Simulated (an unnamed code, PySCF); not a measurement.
# GaSiH5 at 15 levels of theory: results, times and hardware

GaSiH5 has 7 atoms, and is taken here as neutral and with spin multiplicity 1. A run at the CCSD(T)/def2-TZVPP level (160 basis functions) took 16 s in the unnamed code, on one NVIDIA H100 GPU and 2 threads of an AMD EPYC 7R13 (Zen 3), building on an earlier run.

Neighbour distances: Ga–Si 2.42 Å, Ga–H 1.58 Å, Si–H 1.48 to 1.49 Å. Single points, computed with the unnamed code. Settings: no search from other starts; started from an earlier run.

| Method | Basis | Energy (hartree) | Correlation energy (hartree) | HOMO–LUMO gap (eV) | Wall time | Hardware | Notes |
| --- | --- | --- | --- | --- | --- | --- | --- |
| LDA | def2-TZVP (115 functions) | −2213.08226 | – | 3.48 | 0.55 s | 2 threads, AMD EPYC 7R13 (Zen 3) |  |
| revPBE-D4 | def2-TZVP (115 functions) | −2217.14123 | – | 3.70 | 0.75 s | 2 threads, AMD EPYC 7R13 (Zen 3) |  |
| B97M-V | def2-TZVP (115 functions) | −2216.89035 | – | 3.99 | 3.1 s | 2 threads, AMD EPYC 7R13 (Zen 3) |  |
| r²SCAN-D4 | def2-TZVP (115 functions) | −2217.28836 | – | 4.12 | 1.6 s | 2 threads, AMD EPYC 7R13 (Zen 3) |  |
| HF | def2-TZVP (115 functions) | −2215.07662 | – | 10.76 | 0.60 s | 2 threads, AMD EPYC 7R13 (Zen 3) |  |
| B3LYP-D4 | def2-TZVP (115 functions) | −2217.41803 | – | 5.03 | 1.1 s | 2 threads, AMD EPYC 7R13 (Zen 3) |  |
| BHLYP-D4 | def2-TZVP (115 functions) | −2217.30871 | – | 7.20 | 1.1 s | 2 threads, AMD EPYC 7R13 (Zen 3) |  |
| r²SCAN0-D4 | def2-TZVP (115 functions) | −2217.25982 | – | 5.78 | 1.8 s | 2 threads, AMD EPYC 7R13 (Zen 3) |  |
| MP2 | def2-TZVP (115 functions) | −2215.42509 | −0.34844 | – | 0.75 s | 2 threads, AMD EPYC 7R13 (Zen 3) | 14 frozen orbitals |
| RPA@PBE | def2-TZVP (115 functions) | −2215.66098 | −0.63128 | – | 1.5 s | 2 threads, AMD EPYC 7R13 (Zen 3) | 14 frozen orbitals |
| CCSD(T) | def2-TZVPD (142 functions) | −2215.47840 | −0.40092 | – | 9.5 s | 2 threads, AMD EPYC 7R13 (Zen 3) | 14 frozen orbitals |
| CCSD(T) | def2-TZVPP (160 functions) | −2215.48949 | −0.41214 | – | 16 s | 1 × NVIDIA H100 + 2 threads, AMD EPYC 7R13 (Zen 3) | 14 frozen orbitals |

No ratio to LDA/def2-TZVP is drawn for the higher levels, because of different hardware or settings or a start from an earlier run.

Another geometry was used too. Neighbour distances: Ga–Si 2.41 Å, Ga–H 1.62 Å, Si–H 1.48 Å. Single points, computed with PySCF 2.14.0. Each run used 1 thread of an Intel Xeon at 2.7 GHz.

| Method | Basis | Energy (hartree) | Correlation energy (hartree) | HOMO–LUMO gap (eV) | Dipole (D) | Notes |
| --- | --- | --- | --- | --- | --- | --- |
| r²SCAN | def2-SVP (75 functions) | −2216.93872 | – | 4.42 | 0.47 | also forces |
| HF | def2-SVP (75 functions) | −2214.72169 | – | 11.14 | 0.47 | also forces |
| PBE0 | def2-SVP (75 functions) | −2216.59535 | – | 5.79 | 0.44 | also forces |
| CCSD(T) | 6-311G** (100 functions) | −2215.40970 | −0.38369 | – | – | 14 frozen orbitals |

Another geometry was used too. Neighbour distances: Ga–Si 2.41 Å, Ga–H 1.57 Å, Si–H 1.49 Å. Single points, computed with the unnamed code. Settings: def2-TZVPP (160 functions). Each one ran with 4 threads of an Arm Neoverse V1.

| Method | Energy (hartree) | Wall time | Notes |
| --- | --- | --- | --- |
| PBE-D4 | −2216.87899 | 0.80 s |  |
| B2PLYP | −2216.83631 | 1.9 s | 14 frozen orbitals |

No ratio is drawn from the two times, because of a very short run.

The CCSD(T)/def2-TZVPP run was launched with `dft run in.yaml --threads 2 --pin off --events-out ev --progress --plain --max-ram 32768MiB --backend cuda --devices 0, --max-vram 18GiB`.

Each time is the wall time of a single run on a host shared with other jobs, which makes it rough. Other jobs may have used the GPU too. The unnamed code was a development build of December 2026, and later builds may differ in speed. Unless noted, its times include a search for a lower state from other starts. The results hold for the settings shown, and need not be converged.
